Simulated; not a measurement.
# How long does HSE06 take for Mg32NSe31?

The system is a supercell of composition Mg32NSe31 with a charge of +1 per cell. A run at the HSE06 level (64 atoms, 1×1×1 shifted k mesh) needed 1.7 min, on one NVIDIA GB300 GPU and 8 threads of an Arm Neoverse V2.

Cell: 64 atoms, edges of 10.899 Å, angles of 90°, 20.23 Å³ per atom. Single point with forces, populations and analysis of states, run with an electronic-structure code. Settings: plane waves to 420 eV with PAW; a 1×1×1 shifted k mesh; spin-polarised; symmetry off. HSE06 took 1.7 min on one NVIDIA GB300 GPU and 8 threads of an Arm Neoverse V2. Result: gap 0.54 eV, largest force 0.163 eV/Å, net moment 2.00 μB.

At one k point in this cell, the results of HSE06 may be off.

Starting cell: 64 atoms, edges of 10.899 Å, angles of 90°, 20.23 Å³ per atom. Its atoms' positions may differ from those above. Relaxation of the atoms, computed with an electronic-structure code. Further output: populations. Settings: plane waves to 420 eV with PAW; a 1×1×1 shifted k mesh; spin-polarised; symmetry off. PBEsol took 24 s on one NVIDIA GB300 GPU and 8 threads of an Arm Neoverse V2. Result: gap 0.14 eV, net moment 2.00 μB.

The HSE06 run was launched with `dft run in.yaml --threads 8 --pin off --max-ram 118750MiB --runs-dir r --events-out ev --progress --plain --backend cuda --devices 0,`.

Each time is the wall time of a single run on a shared host, where other jobs can slow it. Other jobs may have used the GPU too. The program was a development build of December 2026, and later builds may differ in speed. With spin, its times can include a search for a lower state. Gaps lie between the cell's highest filled and lowest empty level on the k mesh. Results belong to these settings; their convergence is not shown here.
